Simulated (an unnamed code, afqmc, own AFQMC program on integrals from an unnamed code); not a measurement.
# Timings for ZrH: PBE, full CI and more

ZrH has 2 atoms, and is taken here as neutral and with spin multiplicity 2. A run at the full CI/def2-TZVP level (46 basis functions) finished in 2.0 min in the unnamed code, on 1 thread of an Arm Neoverse V1.

Neighbour distances: Zr–H 1.86 Å. Single points, computed with the unnamed code. Settings: core potential.

| Method | Basis | Energy (hartree) | Correlation energy (hartree) | Wall time | Hardware | Notes |
| --- | --- | --- | --- | --- | --- | --- |
| PBE | def2-TZVP (46 functions) | −47.50158 | – | 16 s | 1 thread, Arm Neoverse V1 | unrestricted |
| B97M-V | def2-TZVP (46 functions) | −47.50484 | – | 71 s | 1 thread, Arm Neoverse V1 | unrestricted |
| r²SCAN | def2-TZVP (46 functions) | −47.51633 | – | 21 s | 1 thread, AMD EPYC 7R13 (Zen 3) | unrestricted |
| HF | def2-TZVP (46 functions) | −47.00509 | – | 2.6 s | 1 thread, Arm Neoverse V1 | unrestricted |
| B3LYP | def2-TZVP (46 functions) | −47.51893 | – | 7.0 s | 1 thread, Arm Neoverse V1 | unrestricted |
| HSE06 | def2-TZVP (46 functions) | −47.47961 | – | 7.5 s | 1 thread, Arm Neoverse V1 | unrestricted |
| ωB97M-V | def2-TZVP (46 functions) | −47.40435 | – | 69 s | 1 thread, AMD EPYC 7R13 (Zen 3) | unrestricted |
| B2PLYP | def2-TZVP (46 functions) | −47.33130 | – | 8.5 s | 1 thread, Arm Neoverse V1 | 4 frozen orbitals; unrestricted |
| RPA@PBE | def2-TZVP (46 functions) | −47.14388 | −0.15576 | 18 s | 1 thread, Arm Neoverse V1 | 4 frozen orbitals; unrestricted |
| CCSD(T) | def2-TZVP (46 functions) | −47.08165 | −0.09156 | 8.0 s | 1 thread, Arm Neoverse V1 | 4 frozen orbitals; restricted open-shell; density fitting |
| CCSD(T) | def2-TZVPP (70 functions) | −47.09269 | −0.10137 | 29 s | 1 thread, AMD EPYC 7R13 (Zen 3) | 4 frozen orbitals; restricted open-shell; also forces |
| CCSDT(Q) | def2-TZVP (46 functions) | −47.08339 | −0.09332 | 24 s | 1 thread, Arm Neoverse V1 | 4 frozen orbitals; restricted open-shell |
| CCSDTQ | def2-TZVP (46 functions) | −47.08343 | −0.09336 | 17 s | 1 × NVIDIA H100 + 1 thread, AMD EPYC 7R13 (Zen 3) | 4 frozen orbitals; restricted open-shell |
| full CI | def2-TZVP (46 functions) | −47.08341 | – | 2.0 min | 1 thread, Arm Neoverse V1 | 4 frozen orbitals; restricted open-shell |

No ratio to PBE/def2-TZVP is drawn for the higher levels, because of different hardware or settings or searches for a lower state. ⟨S²⟩ of the unrestricted determinant reaches 1.60, against 0.75 for a pure spin state. The T1 diagnostic reaches 0.046, so coupled cluster is less dependable here than usual.

The geometry is the same as above. Single point, computed with afqmc (an in-house AFQMC program). Settings: def2-TZVP (46 functions); restricted open-shell; 5 correlated electrons; integrals made beforehand. AFQMC/CISD (phaseless, with the CISD trial state; statistical error 0.08 millihartree) result: energy −47.08175 hartree.

The full CI/def2-TZVP run was launched with `dft run in.yaml --threads 1 --pin off --events-out ev --progress --plain --max-ram 2393MiB`.

Each time is the wall time of a single run on a host shared with other jobs, which makes it rough. Other jobs may have used the GPU too. The unnamed code was a development build of December 2026, and later builds may differ in speed. Unless noted, its times include a search for a lower state from other starts. The results hold for the settings shown, and need not be converged.
